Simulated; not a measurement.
# Timings for C7H7FSi: r²SCAN, CCSD(T) and more

C7H7FSi (SMILES Fc1c([SiH3])ccc2c1C2) has 16 atoms, and is taken here as neutral and with spin multiplicity 1. A run at the CCSD(T)/def2-SVP level (165 basis functions) finished in 57 s, on 4 threads of an Arm Neoverse V2.

Neighbour distances include: Si–C 1.88 Å, C–F 1.33 Å, C–C 1.36 to 1.49 Å, Si–H 1.49 Å. Single points, run with an electronic-structure code. Each one ran with 4 threads of an Arm Neoverse V2.

| Method | Basis | Energy (hartree) | Correlation energy (hartree) | Wall time | Notes |
| --- | --- | --- | --- | --- | --- |
| MP2 | def2-TZVPP (388 functions) | −659.03019 | −1.47087 | 14 s | 13 frozen orbitals |
| CCSD(T) | def2-SVP (165 functions) | −658.33842 | −1.29590 | 57 s | 13 frozen orbitals |

No cost ratio is given, since the runs differ in settings.

Another geometry was used too. Neighbour distances include: Si–C 1.89 Å, C–F 1.35 Å, C–C 1.35 to 1.49 Å, Si–H 1.46 Å. Single point, computed with an electronic-structure code. Settings: def2-SVP (165 functions); no search from other starts. r²SCAN-D4 took 2.5 s on 4 threads of an Arm Neoverse V2. Result: energy −659.60058 hartree.

The CCSD(T)/def2-SVP run was launched with `dft run input.yaml --threads 4 --pin off --max-ram 7830MiB --events-out events.jsonl --progress --plain --runs-dir runs`.

Times are wall-clock times, each measured once on a shared host, where other jobs can slow it. The program was a development build of December 2026, and later builds may differ in speed. Unless noted, its times include a search for a lower state from other starts. The results hold for the settings shown, and need not be converged.
